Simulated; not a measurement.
# Timings for CH2AlN: r²SCAN, CCSD(T) and more

CH2AlN (SMILES [C-]#[N+][AlH2]) has 5 atoms, and is taken here as neutral and with spin multiplicity 1. A run at the CCSD(T)/def2-TZVPP level (132 basis functions) took 24 s, on 1 thread of an AMD EPYC (Zen 3).

Neighbour distances: Al–N 1.83 Å, C–N 1.19 Å, Al–H 1.58 Å. Single points, computed with an electronic-structure code. Each one ran with 1 thread of an AMD EPYC (Zen 3).

| Method | Basis | Energy (hartree) | Correlation energy (hartree) | HOMO–LUMO gap (eV) | Dipole (D) | Wall time | Notes |
| --- | --- | --- | --- | --- | --- | --- | --- |
| PBE0 | def2-TZVPD (135 functions) | −336.27684 | – | 6.62 | 3.17 | 6.9 s | also forces |
| CCSD(T) | def2-TZVPP (132 functions) | −335.88865 | −0.44046 | – | – | 24 s | 7 frozen orbitals |

No ratio is drawn from the two times, since the runs differ in settings.

Another geometry was used too. Neighbour distances: Al–N 1.81 Å, C–N 1.18 Å, Al–H 1.54 Å. Single point, run with an electronic-structure code. Settings: def2-SVP (56 functions); no search from other starts. r²SCAN-D4 took 2.4 s on 1 thread of an AMD EPYC (Zen 3). Result: energy −336.22948 hartree.

The CCSD(T)/def2-TZVPP run was launched with `dft run input.yaml --threads 1 --pin off --max-ram 2610MiB --events-out events.jsonl --progress --plain --runs-dir runs`.

Times are wall-clock times, each measured once on a shared host, where other jobs can slow it. The program was a development build of December 2026, and later builds may differ in speed. Unless noted, its times include a search for a lower state from other starts. Results belong to these settings; their convergence is not shown here.
